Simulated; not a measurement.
# How long does HSE06 take for Ba8SrZr7O24?

The system is a supercell of composition Ba8SrZr7O24. A relaxation of the atoms at the HSE06 level (40 atoms, 1×1×1 shifted k mesh) needed 64 s, on one NVIDIA GB200 GPU and 8 threads of an Arm Neoverse V2.

Starting cell: 40 atoms, edges of 8.362 Å, angles of 90°, 14.62 Å³ per atom. Relaxation of the atoms, run with an electronic-structure code. Further output: populations and analysis of states. Settings: plane waves to 420 eV with PAW; a 1×1×1 shifted k mesh; spin-polarised; symmetry off. HSE06 took 64 s on one NVIDIA GB200 GPU and 8 threads of an Arm Neoverse V2. Result: gap 1.68 eV, net moment 2.00 μB.

At one k point in this cell, the results of HSE06 may be off.

Starting cell: 40 atoms, edges of 8.362 Å, angles of 90°, 14.62 Å³ per atom. Its atoms' positions may differ from those above. Relaxation of the atoms, computed with an electronic-structure code. Further output: populations. Settings: plane waves to 420 eV with PAW; a 1×1×1 shifted k mesh; spin-polarised; symmetry off. PBEsol took 12 s on one NVIDIA GB200 GPU and 8 threads of an Arm Neoverse V2. Result: gap 0.10 eV, net moment 2.00 μB.

The HSE06 run was launched with `dft run in.yaml --threads 8 --pin off --max-ram 118750MiB --runs-dir r --events-out ev --progress --plain --backend cuda --devices 0, --max-vram 170GiB`.

Each time is the wall time of a single run on a shared host, where other jobs can slow it. Other jobs may have used the GPU too. The times of the program are those of a development build of December 2026. With spin, its times can include a search for a lower state. Gaps lie between the cell's highest filled and lowest empty level on the k mesh. The 1×1×1 mesh is coarse, and a denser one would cost more. Results belong to these settings; their convergence is not shown here.
